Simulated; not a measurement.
# Ni3H2: results and run times by method

Ni3H2 has 5 atoms, and is taken here as neutral and with spin multiplicity 5, which need not be its ground state. A run at the RPA@PBE/def2-TZVP level (147 basis functions) needed 25 s, on 4 threads of an Arm Neoverse N1, building on an earlier run. Every run below took under five minutes.

Neighbour distances: Ni–Ni 2.34 to 2.48 Å, Ni–H 1.61 to 1.82 Å. Single points, computed with an electronic-structure code. Settings: unrestricted; no search from other starts. Each one ran with 4 threads of an Arm Neoverse N1.

| Method | Basis | Energy (hartree) | Correlation energy (hartree) | Wall time | Notes |
| --- | --- | --- | --- | --- | --- |
| LDA | def2-TZVP (147 functions) | −4518.24235 | – | 17 s | started from an earlier run |
| PBE-D4 | def2-TZVP (147 functions) | −4525.50425 | – | 34 s | started from an earlier run |
| r²SCAN-D4 | def2-TZVP (147 functions) | −4526.14661 | – | 2.1 min | started from an earlier run |
| HF | STO-3G (56 functions) | −4471.79488 | – | 6.0 s |  |
| B3LYP-D4 | def2-TZVP (147 functions) | −4526.31808 | – | 50 s | started from an earlier run |
| BHLYP-D4 | def2-TZVP (147 functions) | −4525.98347 | – | 61 s | started from an earlier run |
| PBE0-D4 | def2-TZVP (147 functions) | −4525.45098 | – | 54 s | started from an earlier run |
| RPA@PBE | def2-TZVP (147 functions) | −4523.90710 | −2.82689 | 25 s | 15 frozen orbitals; started from an earlier run |

No ratio to PBE-D4/def2-TZVP is drawn for the higher levels, because of a start from an earlier run. ⟨S²⟩ of the unrestricted determinant reaches 9.99, against 6.00 for a pure spin state.

The RPA@PBE/def2-TZVP run was launched with `dft run in.yaml --threads 4 --pin off --events-out ev --progress --plain --max-ram 3916MiB`.

Times are wall-clock times, each measured once on a shared host, where other jobs can slow it. The times of the program are those of a development build of December 2026. Results belong to these settings; their convergence is not shown here.
